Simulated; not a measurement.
# How long does HSE06 take for HfAl6?

HfAl6 has 7 atoms, and is taken here as neutral and with spin multiplicity 3, which need not be its ground state. A run at the HSE06-D4/def2-TZVP level (262 basis functions) finished in 32 s, on 4 threads of an Arm Neoverse V1, building on an earlier run. Every run below took under five minutes.

Neighbour distances: Hf–Al 2.74 to 2.91 Å, Al–Al 2.53 to 2.82 Å. Single points, run with an electronic-structure code. Settings: def2-TZVP (262 functions); unrestricted; no search from other starts; core potential; started from an earlier run. Each run used 4 threads of an Arm Neoverse V1.
- PBE-D4: 15 s; energy −1501.86027 hartree
- r²SCAN-D4: 1.7 min; energy −1502.47186 hartree
- BHLYP-D4: 71 s; energy −1502.44536 hartree
- HSE06-D4: 32 s; energy −1501.89347 hartree
- PBE0-D4: 44 s; energy −1501.92718 hartree

No ratio to PBE-D4 is drawn for the higher levels, because of a start from an earlier run.

The HSE06-D4 run was launched with `dft run in.yaml --threads 4 --pin off --events-out ev --progress --plain --max-ram 8704MiB`.

Each time is the wall time of a single run on a shared host, where other jobs can slow it. The times of the program are those of a development build of December 2026. The results hold for the settings shown, and need not be converged.
